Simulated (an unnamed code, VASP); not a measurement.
# PbO2: PBE and r²SCAN

The system is a crystal of composition PbO2. A relaxation of cell and atoms at the r²SCAN level (6 atoms, 6×6×6 k mesh) finished in 2.6 min in the unnamed code, on 1 thread of an Intel Xeon Platinum 8488C (Sapphire Rapids).

Starting cell: 6 atoms, space group I-42d, edges of 5.504 Å, angles of 121.5°, 121.5° and 87.4°, 19.19 Å³ per atom. Relaxation of cell and atoms, run with the unnamed code. Settings: plane waves to 500 eV with PAW; a 6×6×6 k mesh; no spin polarisation. r²SCAN took 2.6 min on 1 thread of an Intel Xeon Platinum 8488C (Sapphire Rapids). Result: relaxed volume 21.03 Å³/atom, gap 0.97 eV.

Starting cell: 6 atoms, space group I-42d, edges of 5.868 Å, angles of 117.1°, 117.1° and 95.1°, 24.75 Å³ per atom. Relaxation of cell and atoms, computed with VASP 6.6.1. Settings: plane waves to 600 eV with PAW (O, Pb_d); a 6×6×6 k mesh; no spin polarisation; PBE. Result: relaxed volume 23.91 Å³/atom, gap 0.82 eV.

The r²SCAN run was launched with `dft run input.yaml --threads 1 --pin off --max-ram 2560MiB --backend cpu --events-out ev --progress --plain --runs-dir out`.

Times are wall-clock times, each measured once on a shared host, where other jobs can slow it. The times of the unnamed code are those of a development build of December 2026. Gaps are read on the k mesh, which can miss the band edges. The results hold for the settings shown, and need not be converged.
